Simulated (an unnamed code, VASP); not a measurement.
# How long does r²SCAN take for TlSbAs2?

The system is a crystal of composition TlSbAs2. A relaxation of cell and atoms at the r²SCAN+rVV10 level (8 atoms, 6×6×6 k mesh) took 82 s in the unnamed code, on 4 threads of an Arm Neoverse V2.

Starting cell: 8 atoms, space group I4_1/amd, edges of 7.071 Å, angles of 131.9°, 131.9° and 70.4°, 23.99 Å³ per atom. Relaxation of cell and atoms, run with the unnamed code. Settings: plane waves to 500 eV with PAW; a 6×6×6 k mesh; no spin polarisation. r²SCAN+rVV10 took 82 s on 4 threads of an Arm Neoverse V2. Result: relaxed volume 24.23 Å³/atom, no gap.

The cell is the same as at the start above. Single point with forces and stress, run with VASP 6.6.1. Settings: plane waves to 500 eV with PAW (As, Sb, Tl_d); a 6×6×6 k mesh; no spin polarisation; PBEsol. Result: no gap, pressure 0.1 GPa, largest force 0.008 eV/Å.

The r²SCAN+rVV10 run was launched with `dft run input.yaml --threads 4 --pin off --max-ram 4608MiB --backend cpu --events-out ev --progress --plain --runs-dir out`.

Each time is the wall time of a single run on a host shared with other jobs, which makes it rough. The unnamed code was a development build of December 2026, and later builds may differ in speed. Results belong to these settings; their convergence is not shown here.
